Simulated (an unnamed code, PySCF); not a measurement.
# What r²SCAN cost for C4H9PS

C4H9PS (SMILES CCC1C[PH]1=S) has 15 atoms, and is taken here as neutral and with spin multiplicity 1.

Neighbour distances include: P–S 1.93 Å, C–P 1.82 to 1.83 Å, C–C 1.51 to 1.54 Å, P–H 1.39 Å. Single points, run with the unnamed code. Each one ran with 4 threads of an Arm Neoverse V2.
- r²SCAN-D4 (def2-SVP, 137 functions; no search from other starts): 1.8 s; energy −896.87429 hartree
- HF (STO-3G, 47 functions): 0.16 s; energy −884.85396 hartree

No cost ratio is given, since the runs differ in settings.

Neighbour distances include: P–S 1.93 Å, C–P 1.82 to 1.83 Å, C–C 1.51 to 1.54 Å, P–H 1.39 Å. TDDFT calculation with polarisability, computed with PySCF 2.14.0 (with in-house routines). Settings: def2-SVPD (203 functions); density fitting; PBE0 (6 singlets). Result: lowest singlet excitation 4.93 eV, HOMO–LUMO gap 6.37 eV.

The r²SCAN-D4/def2-SVP run was launched with `dft run input.yaml --threads 4 --pin off --max-ram 7830MiB --events-out events.jsonl --progress --plain --runs-dir runs`.

Times are wall-clock times, each measured once on a shared host, where other jobs can slow it. The times of the unnamed code are those of a development build of December 2026. Unless noted, its times include a search for a lower state from other starts. The results hold for the settings shown, and need not be converged.
